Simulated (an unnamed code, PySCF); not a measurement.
# The cost of calculations on C4H6F4O

C4H6F4O (SMILES CC(F)C(F)OC(F)F) has 15 atoms, and is taken here as neutral and with spin multiplicity 1.

Neighbour distances: C–F 1.34 to 1.38 Å, C–O 1.36 to 1.39 Å, C–C 1.52 to 1.54 Å, C–H 1.09 to 1.11 Å. Single points, computed with the unnamed code. Each run used 4 threads of an Arm Neoverse V1.
- r²SCAN-D4 (def2-SVP, 156 functions; no search from other starts): 2.3 s; energy −629.85638 hartree
- HF (STO-3G, 51 functions): 0.24 s; energy −619.11802 hartree

No cost ratio is given, since the runs differ in settings.

Neighbour distances: C–F 1.34 to 1.38 Å, C–O 1.36 to 1.39 Å, C–C 1.52 to 1.54 Å, C–H 1.09 to 1.11 Å. TDDFT calculation with polarisability and fields on a grid, computed with PySCF 2.14.0 (with in-house routines). Settings: def2-SVPD (243 functions); density fitting; PBE0 (6 singlets and 2 triplets). Result: lowest singlet excitation 9.11 eV, HOMO–LUMO gap 10.34 eV.

The r²SCAN-D4/def2-SVP run was launched with `dft run input.yaml --threads 4 --pin off --max-ram 7830MiB --events-out events.jsonl --progress --plain --runs-dir runs`.

Times are wall-clock times, each measured once on a host shared with other jobs, which makes it rough. The times of the unnamed code are those of a development build of December 2026. Unless noted, its times include a search for a lower state from other starts. The results hold for the settings shown, and need not be converged.
